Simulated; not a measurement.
Si24CO47 at 3 levels of theory: results, times and hardware

The system is a supercell of composition Si24CO47 with a charge of −1 per cell. A run at the HSE06 level (72 atoms, 1×1×1 k mesh) took 75 s, on 8 threads of an Intel Xeon 6975P-C (Granite Rapids), building on an earlier run. Every run below took under five minutes.

Cell: 72 atoms, edges of 10.042, 10.042 and 11.019 Å, angles of 90°, 90° and 120°, 13.36 Å³ per atom. Single points with forces, run with an electronic-structure code. Settings: a 1×1×1 k mesh; spin-polarised; total moment held. Each run used 8 threads of an Intel Xeon 6975P-C (Granite Rapids).

Method  Basis                         Gap (eV)  Largest force (eV/Å)  Net moment (μB)  Wall time  Notes
PBE     PAW (an earlier set), 420 eV  1.05      0.024                 1.00             2.5 s      started from an earlier run
r²SCAN  PAW (an earlier set), 500 eV  1.67      0.340                 1.00             12 s
HSE06   PAW (an earlier set), 420 eV  2.58      0.438                 1.00             75 s       started from an earlier run; also populations, field gradients and analysis of states

No ratio to PBE is drawn for r²SCAN or HSE06, since the runs differ in settings. From PBE to HSE06 the gap goes from 1.05 to 2.58 eV.

The HSE06 run was launched with:
    dft run input.yaml --threads 8 --pin off --max-ram 18841MiB --backend cpu --events-out ev --progress --plain --runs-dir out

Times are wall-clock times, each measured once on a host shared with other jobs, which makes it rough. The times of the program are those of a development build of December 2026. With spin, its times can include a search for a lower state. Gaps lie between the cell's highest filled and lowest empty level on the k mesh. The 1×1×1 mesh is coarse, and a denser one would cost more. Results belong to these settings; their convergence is not shown here.
